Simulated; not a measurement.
What r²SCAN and CCSD(T) cost for C3H7BFN

C3H7BFN (SMILES CC#C[BH-]([NH3+])F) has 13 atoms, and is taken here as neutral and with spin multiplicity 1. A run at the CCSD(T)/def2-SVP level (119 basis functions) needed 16 s, on 2 threads of an Intel Xeon at 2.7 GHz.

Neighbour distances include: B–F 1.40 Å, C–C 1.22 to 1.45 Å, B–N 1.67 Å, B–C 1.57 Å. Single points, run with an electronic-structure code. Hardware for each run: 2 threads of an Intel Xeon at 2.7 GHz.

Method   Basis                       Energy (hartree)  Correlation energy (hartree)  HOMO–LUMO gap (eV)  Dipole (D)  Wall time  Notes
PBE0     def2-SVPD (179 functions)   −297.46185        –                             6.62                5.34        5.7 s      also forces
MP2      def2-TZVPP (284 functions)  −297.46773        −1.06384                      –                   –           9.3 s      6 frozen orbitals
CCSD(T)  def2-SVP (119 functions)    −296.98646        −0.92776                      –                   –           16 s       6 frozen orbitals

No ratio to PBE0/def2-SVPD is drawn for MP2/def2-TZVPP or CCSD(T)/def2-SVP, since the runs differ in settings.

Another geometry was used too. Neighbour distances include: B–F 1.39 Å, C–C 1.20 to 1.45 Å, B–N 1.70 Å, B–C 1.55 Å. Single point, run with an electronic-structure code. Settings: def2-SVP (119 functions); no search from other starts. r²SCAN-D4 took 1.7 s on 2 threads of an Intel Xeon at 2.7 GHz. Result: energy −297.61228 hartree.

The CCSD(T)/def2-SVP run was launched with:
    dft run input.yaml --threads 2 --pin off --max-ram 4350MiB --events-out events.jsonl --progress --plain --runs-dir runs

Times are wall-clock times, each measured once on a shared host, where other jobs can slow it. The program was a development build of December 2026, and later builds may differ in speed. Unless noted, its times include a search for a lower state from other starts. Results belong to these settings; their convergence is not shown here.
